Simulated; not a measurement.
# Si48C47N at 3 levels of theory: results, times and hardware

The system is a supercell of composition Si48C47N with a charge of +1 per cell. A run at the HSE06 level (96 atoms, 1×1×1 shifted k mesh) needed 3.1 min, on 8 threads of an Arm Neoverse V1, building on an earlier run. Every run below took under five minutes.

Cell: 96 atoms, edges of 10.718, 10.718 and 10.129 Å, angles of 90°, 90° and 120°, 10.50 Å³ per atom. Single points with forces, computed with an electronic-structure code. Settings: no spin polarisation. Each run used 8 threads of an Arm Neoverse V1.

| Method | Basis | k mesh | Gap (eV) | Largest force (eV/Å) | Wall time | Notes |
| --- | --- | --- | --- | --- | --- | --- |
| PBE | PAW (an earlier set), 420 eV | 2×2×2 shifted | 2.67 | 0.026 | 52 s | started from an earlier run; also populations and analysis of states |
| r²SCAN | PAW (an earlier set), 500 eV | 1×1×1 shifted | 3.31 | 0.028 | 19 s |  |
| HSE06 | PAW (an earlier set), 420 eV | 1×1×1 shifted | 3.89 | 0.081 | 3.1 min | started from an earlier run; also populations and analysis of states |

No ratio to PBE is drawn for r²SCAN or HSE06, since the runs differ in settings.

The HSE06 run was launched with `dft run input.yaml --threads 8 --pin off --max-ram 19783MiB --backend cpu --events-out ev --progress --plain --runs-dir out`.

Each time is the wall time of a single run on a host shared with other jobs, which makes it rough. The program was a development build of December 2026, and later builds may differ in speed. Gaps lie between the cell's highest filled and lowest empty level on the k mesh. Results belong to these settings; their convergence is not shown here.
